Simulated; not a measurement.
# GeSi2F at 2 levels of theory: results, times and hardware

GeSi2F (SMILES [F][Ge]1=[Si]=[Si]1) has 4 atoms, and is taken here as neutral and with spin multiplicity 2. A run at the r²SCAN-D4/def2-SVP level (82 basis functions) needed 6.6 s, on 1 thread of an Intel Xeon at 2.7 GHz.

Neighbour distances: Ge–Si 2.61 to 2.62 Å, Ge–F 1.96 Å, Si–Si 2.29 Å. Single points, computed with an electronic-structure code. Settings: unrestricted. Each one ran with 1 thread of an Intel Xeon at 2.7 GHz.
- r²SCAN-D4 (def2-SVP, 82 functions; no search from other starts): 6.6 s; energy −2755.11758 hartree
- HF (STO-3G, 41 functions): 13 s; energy −2720.77764 hartree

No ratio is drawn from the two times, since the runs differ in settings. ⟨S²⟩ of the unrestricted determinant reaches 1.43, against 0.75 for a pure spin state.

The r²SCAN-D4/def2-SVP run was launched with `dft run input.yaml --threads 1 --pin off --max-ram 2610MiB --events-out events.jsonl --progress --plain --runs-dir runs`.

Times are wall-clock times, each measured once on a host shared with other jobs, which makes it rough. The program was a development build of December 2026, and later builds may differ in speed. Unless noted, its times include a search for a lower state from other starts. The results hold for the settings shown, and need not be converged.
